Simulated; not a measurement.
# What PBE and CCSD(T) cost for Na3

Na3 has 3 atoms, and is taken here with a charge of −1 and with spin multiplicity 3, which need not be its ground state. A run at the CCSD(T)/def2-TZVPPD level (105 basis functions) finished in 13 s, on 4 threads of an Arm Neoverse V1, building on an earlier run.

Neighbour distances: Na–Na 3.56 to 3.76 Å. Single points, run with an electronic-structure code. Settings: unrestricted; no search from other starts. Each run used 4 threads of an Arm Neoverse V1.

| Method | Basis | Energy (hartree) | Correlation energy (hartree) | Wall time | Notes |
| --- | --- | --- | --- | --- | --- |
| PBE | def2-TZVPD (105 functions) | −486.54128 | – | 1.9 s | started from an earlier run |
| revPBE | def2-TZVPD (105 functions) | −486.76815 | – | 1.8 s | started from an earlier run |
| r²SCAN | def2-TZVPD (105 functions) | −486.78678 | – | 8.0 s | started from an earlier run |
| HF | STO-3G (27 functions) | −478.51216 | – | 0.10 s |  |
| CAM-B3LYP | def2-TZVPD (105 functions) | −486.84813 | – | 4.3 s | started from an earlier run |
| r²SCAN0 | def2-TZVPD (105 functions) | −486.76604 | – | 9.0 s | started from an earlier run |
| ωB97X-V | def2-TZVPD (105 functions) | −486.75903 | – | 15 s | started from an earlier run |
| B2PLYP | def2-TZVPD (105 functions) | −486.66733 | – | 3.9 s | 3 frozen orbitals; started from an earlier run |
| MP2 | def2-TZVPD (105 functions) | −486.08169 | −0.50581 | 1.0 s | 3 frozen orbitals; started from an earlier run |
| RPA@PBE | def2-TZVPD (105 functions) | −486.37343 | −0.82659 | 2.3 s | 3 frozen orbitals; started from an earlier run |
| CCSD(T) | def2-TZVPPD (105 functions) | −486.12155 | −0.54567 | 13 s | 3 frozen orbitals; started from an earlier run |

No ratio to PBE/def2-TZVPD is drawn for the higher levels, because of different settings or a start from an earlier run. The highest filled level lies above zero in at least one run, where the extra charge is then held only by the finite basis. ⟨S²⟩ of the unrestricted determinant reaches 2.45, against 2.00 for a pure spin state. The T1 diagnostic reaches 0.051, so coupled cluster is less dependable here than usual.

The CCSD(T)/def2-TZVPPD run was launched with `dft run in.yaml --threads 4 --pin off --events-out ev --progress --plain --max-ram 3916MiB`.

Each time is the wall time of a single run on a host shared with other jobs, which makes it rough. The program was a development build of December 2026, and later builds may differ in speed. Results belong to these settings; their convergence is not shown here.
